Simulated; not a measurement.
# NaGa15O24 at 4 levels of theory: results, times and hardware

The system is a supercell of composition NaGa15O24 with a charge of −2 per cell. A run at the HSE06 level (40 atoms, 1×1×1 shifted k mesh) finished in 48 s, on 8 threads of an Arm Neoverse V1, building on an earlier run. Every run below took under a minute.

Cell: 40 atoms, edges of 5.399, 10.798 and 10.798 Å, angles of 55.9°, 10.06 Å³ per atom. Single points with forces, run with an electronic-structure code. Settings: a 1×1×1 shifted k mesh; no spin polarisation. Hardware for each run: 8 threads of an Arm Neoverse V1.

| Method | Basis | Gap (eV) | Largest force (eV/Å) | Wall time | Notes |
| --- | --- | --- | --- | --- | --- |
| LDA | PAW (an earlier set), 420 eV | 3.41 | 0.326 | 4.7 s |  |
| PBE | PAW (an earlier set), 550 eV | 3.49 | 0.013 | 6.6 s |  |
| r²SCAN | PAW (an earlier set), 500 eV | 4.12 | 0.259 | 8.4 s |  |
| HSE06 | PAW (an earlier set), 420 eV | 5.32 | 0.345 | 48 s | started from an earlier run; also populations and analysis of states |

No ratio to PBE is drawn for r²SCAN or HSE06, since the runs differ in settings. From LDA to HSE06 the gap goes from 3.41 to 5.32 eV. At one k point in this cell, the results of HSE06 may be off.

The HSE06 run was launched with `dft run input.yaml --threads 8 --pin off --max-ram 19783MiB --backend cpu --events-out ev --progress --plain --runs-dir out`.

Times are wall-clock times, each measured once on a shared host, where other jobs can slow it. The times of the program are those of a development build of December 2026. Gaps lie between the cell's highest filled and lowest empty level on the k mesh. The 1×1×1 mesh is coarse, and a denser one would cost more. The results hold for the settings shown, and need not be converged.
